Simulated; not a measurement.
# Timings for MoS2F2: CAM-B3LYP and PBE0

MoS2F2 has 5 atoms, and is taken here with a charge of +1 and with spin multiplicity 2. A run at the PBE0/def2-TZVPD level (212 basis functions) took 16 s, on 2 threads of an Arm Neoverse V2. Every run below took under a minute.

Neighbour distances: Mo–S 2.09 Å, Mo–F 1.83 Å. Single point, computed with an electronic-structure code. Settings: def2-TZVPD (212 functions); unrestricted; core potential. PBE0 took 16 s on 2 threads of an Arm Neoverse V2. Result: energy −1063.74204 hartree.

Another geometry was used too. Neighbour distances: Mo–S 1.93 to 2.34 Å, Mo–F 1.80 to 1.82 Å. The geometry need not be a minimum. Single point, run with an electronic-structure code. Settings: x2c-TZVPPall (225 functions); unrestricted. CAM-B3LYP-D3(BJ)-ATM took 29 s on 4 threads of an Arm Neoverse V2. Result: energy −5047.03977 hartree.

The PBE0/def2-TZVPD run was launched with `dft run input.yaml --threads 2 --pin off --max-ram 5220MiB --events-out events.jsonl --progress --plain --runs-dir runs`.

Times are wall-clock times, each measured once on a host shared with other jobs, which makes it rough. The times of the program are those of a development build of December 2026. Unless noted, its times include a search for a lower state from other starts. The results hold for the settings shown, and need not be converged.
